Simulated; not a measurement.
The cost of calculations on C2Cl2NiO2

C2Cl2NiO2 has 7 atoms, and is taken here as neutral and with spin multiplicity 1. A run at the CCSD(T)/def2-SVP level (123 basis functions) finished in 22 s, on 4 threads of an Arm Neoverse V1, building on an earlier run.

Neighbour distances: Ni–Cl 2.17 Å, Ni–C 1.84 Å, C–O 1.13 Å. Single points, computed with an electronic-structure code. Settings: no search from other starts; started from an earlier run. Each one ran with 4 threads of an Arm Neoverse V1.

Method     Basis                      Energy (hartree)  Correlation energy (hartree)  HOMO–LUMO gap (eV)  Wall time  Notes
PBE-D4     def2-TZVP (243 functions)  −2654.80645       –                             1.61                2.6 s
r²SCAN-D4  def2-TZVP (243 functions)  −2655.45825       –                             1.99                7.0 s
HF         def2-TZVP (243 functions)  −2651.47823       –                             12.49               10 s
PBE0-D4    def2-TZVP (243 functions)  −2654.82859       –                             4.70                5.5 s
ωB97M-V    def2-TZVP (243 functions)  −2655.43947       –                             9.28                14 s
ωB97X-V    def2-TZVP (243 functions)  −2655.24901       –                             9.29                12 s
PBE-QIDH   def2-TZVP (243 functions)  −2654.42545       –                             –                   9.0 s      19 frozen orbitals
MP2        def2-TZVP (243 functions)  −2653.23397       −1.75572                      –                   8.5 s      19 frozen orbitals
CCSD(T)    def2-SVP (123 functions)   −2652.02848       −1.34821                      –                   22 s       19 frozen orbitals

No ratio to PBE-D4/def2-TZVP is drawn for the higher levels, because of different settings or a start from an earlier run.

The CCSD(T)/def2-SVP run was launched with:
    dft run in.yaml --threads 4 --pin off --events-out ev --progress --plain --max-ram 8704MiB

Times are wall-clock times, each measured once on a shared host, where other jobs can slow it. The program was a development build of December 2026, and later builds may differ in speed. The results hold for the settings shown, and need not be converged.
